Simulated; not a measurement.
# How long does CCSD(T) take for CH6FNOSi?

CH6FNOSi (SMILES CN[SiH](O)F) has 11 atoms, and is taken here as neutral and with spin multiplicity 1. A run at the CCSD(T)/def2-TZVPP level (250 basis functions) finished in 2.1 min, on 4 threads of an Arm Neoverse V2.

Neighbour distances include: Si–F 1.60 Å, Si–O 1.63 Å, Si–N 1.70 Å, C–N 1.45 Å. Single points, run with an electronic-structure code. Each run used 4 threads of an Arm Neoverse V2.

| Method | Basis | Energy (hartree) | Correlation energy (hartree) | HOMO–LUMO gap (eV) | Dipole (D) | Wall time | Notes |
| --- | --- | --- | --- | --- | --- | --- | --- |
| BLYP-D4 | def2-TZVPP (250 functions) | −561.25550 | – | 5.58 | – | 1.7 s |  |
| revPBE-D4 | def2-TZVPP (250 functions) | −561.16981 | – | 5.74 | – | 1.7 s |  |
| B97M-V | def2-TZVPP (250 functions) | −561.16385 | – | 6.33 | – | 7.0 s |  |
| r²SCAN-D4 | def2-TZVPP (250 functions) | −561.14993 | – | 6.66 | 2.58 | 3.8 s | also forces |
| HSE06-D4 | def2-TZVPP (250 functions) | −560.88067 | – | 7.21 | – | 2.4 s |  |
| PBE0-D4 | def2-TZVPP (250 functions) | −560.90043 | – | 7.99 | – | 2.2 s |  |
| r²SCAN0-D4 | def2-TZVPP (250 functions) | −561.11317 | – | 8.63 | – | 3.9 s |  |
| B2PLYP | def2-TZVPP (250 functions) | −561.00871 | – | – | – | 4.2 s | 9 frozen orbitals |
| MP2 | def2-QZVPP (478 functions) | −560.43426 | −1.07703 | – | – | 17 s | 9 frozen orbitals |
| RPA@PBE | def2-TZVPP (250 functions) | −560.85195 | −1.57796 | – | – | 4.1 s | 9 frozen orbitals |
| CCSD(T) | def2-TZVPP (250 functions) | −560.39547 | −1.06135 | – | – | 2.1 min | 9 frozen orbitals |

At the same numerical settings on the same kind of machine, B2PLYP/def2-TZVPP took about 2.4 times as long as BLYP-D4/def2-TZVPP, RPA@PBE/def2-TZVPP about 2.4 times and CCSD(T)/def2-TZVPP about 73 times. No ratio to BLYP-D4/def2-TZVPP is drawn for r²SCAN-D4/def2-TZVPP or MP2/def2-QZVPP, since the runs differ in settings.

The CCSD(T)/def2-TZVPP run was launched with `dft run in.yaml --threads 4 --pin off --events-out ev --progress --plain --max-ram 10444MiB`.

Each time is the wall time of a single run on a host shared with other jobs, which makes it rough. The times of the program are those of a development build of December 2026. Unless noted, its times include a search for a lower state from other starts. The results hold for the settings shown, and need not be converged.
